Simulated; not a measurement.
# How long does CCSD(T) take for C3H4N?

C3H4N has 8 atoms, and is taken here with a charge of +1 and with spin multiplicity 1. A run at the CCSD(T)/def2-TZVPP level (180 basis functions) finished in 30 s, on 2 threads of an Arm Neoverse V2. Every run below took under a minute.

Neighbour distances: C–N 1.20 to 1.30 Å, C–C 1.43 Å, C–H 1.09 to 1.11 Å. Single points, run with an electronic-structure code. Settings: def2-TZVPP (180 functions). Each one ran with 2 threads of an Arm Neoverse V2.
- PBE-D4: 1.4 s; energy −170.91575 hartree
- r²SCAN-D4: 2.7 s; energy −171.02821 hartree
- B3LYP-D4: 1.9 s; energy −171.14453 hartree
- PBE0-D4: 1.9 s; energy −170.92404 hartree, HOMO–LUMO gap 4.99 eV
- ωB97M-V: 5.5 s; energy −171.06533 hartree
- CCSD(T) (4 frozen orbitals): 30 s; energy −170.76517 hartree, correlation energy −0.67858 hartree

On like hardware and at like settings, r²SCAN-D4 took about 2.0 times as long as PBE-D4, ωB97M-V about 4.1 times and CCSD(T) about 22 times.

The CCSD(T) run was launched with `dft run in.yaml --threads 2 --pin off --events-out ev --progress --plain --max-ram 4352MiB`.

Each time is the wall time of a single run on a host shared with other jobs, which makes it rough. The program was a development build of December 2026, and later builds may differ in speed. Unless noted, its times include a search for a lower state from other starts. Results belong to these settings; their convergence is not shown here.
